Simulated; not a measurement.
# How long does CCSD(T) take for C2H2FNSe?

C2H2FNSe (SMILES FC1=NC[Se]1) has 7 atoms, and is taken here as neutral and with spin multiplicity 1. A run at the CCSD(T)/def2-TZVPP level (200 basis functions) took 95 s, on 4 threads of an Intel Xeon Platinum 8488C (Sapphire Rapids). Every run below took under five minutes.

Neighbour distances: C–Se 1.89 to 2.00 Å, C–F 1.31 Å, C–N 1.26 to 1.45 Å, C–H 1.09 Å. Single points, computed with an electronic-structure code. Hardware for each run: 4 threads of an Intel Xeon Platinum 8488C (Sapphire Rapids).

| Method | Basis | Energy (hartree) | Correlation energy (hartree) | HOMO–LUMO gap (eV) | Dipole (D) | Wall time | Notes |
| --- | --- | --- | --- | --- | --- | --- | --- |
| LDA | def2-TZVPP (200 functions) | −2628.42818 | – | 3.68 | – | 1.4 s |  |
| revPBE-D4 | def2-TZVPP (200 functions) | −2633.37105 | – | 3.73 | – | 2.0 s |  |
| B97M-V | def2-TZVPP (200 functions) | −2633.13153 | – | 4.26 | – | 7.5 s |  |
| r²SCAN-D4 | def2-TZVPP (200 functions) | −2633.48940 | – | 4.10 | 2.04 | 4.3 s | also forces |
| BHLYP-D4 | def2-TZVPP (200 functions) | −2633.48245 | – | 7.75 | – | 3.3 s |  |
| HSE06-D4 | def2-TZVPP (200 functions) | −2633.07956 | – | 5.00 | – | 3.4 s |  |
| PBE0-D4 | def2-TZVPP (200 functions) | −2633.08727 | – | 5.78 | – | 3.1 s |  |
| B2PLYP | def2-TZVPP (200 functions) | −2633.07346 | – | – | – | 6.0 s | 13 frozen orbitals |
| MP2 | def2-QZVPP (377 functions) | −2632.11933 | −1.39326 | – | – | 25 s | 13 frozen orbitals |
| RPA@PBE | def2-TZVPP (200 functions) | −2632.17009 | −1.56845 | – | – | 6.0 s | 13 frozen orbitals |
| CCSD(T) | def2-TZVPP (200 functions) | −2631.75633 | −1.08764 | – | – | 95 s | 13 frozen orbitals |

At the same numerical settings on the same kind of machine, B2PLYP/def2-TZVPP took about 4.4 times as long as LDA/def2-TZVPP, RPA@PBE/def2-TZVPP about 4.4 times and CCSD(T)/def2-TZVPP about 70 times. No ratio to LDA/def2-TZVPP is drawn for r²SCAN-D4/def2-TZVPP or MP2/def2-QZVPP, since the runs differ in settings.

The CCSD(T)/def2-TZVPP run was launched with `dft run in.yaml --threads 4 --pin off --events-out ev --progress --plain --max-ram 10444MiB`.

Times are wall-clock times, each measured once on a host shared with other jobs, which makes it rough. The times of the program are those of a development build of December 2026. Unless noted, its times include a search for a lower state from other starts. The results hold for the settings shown, and need not be converged.
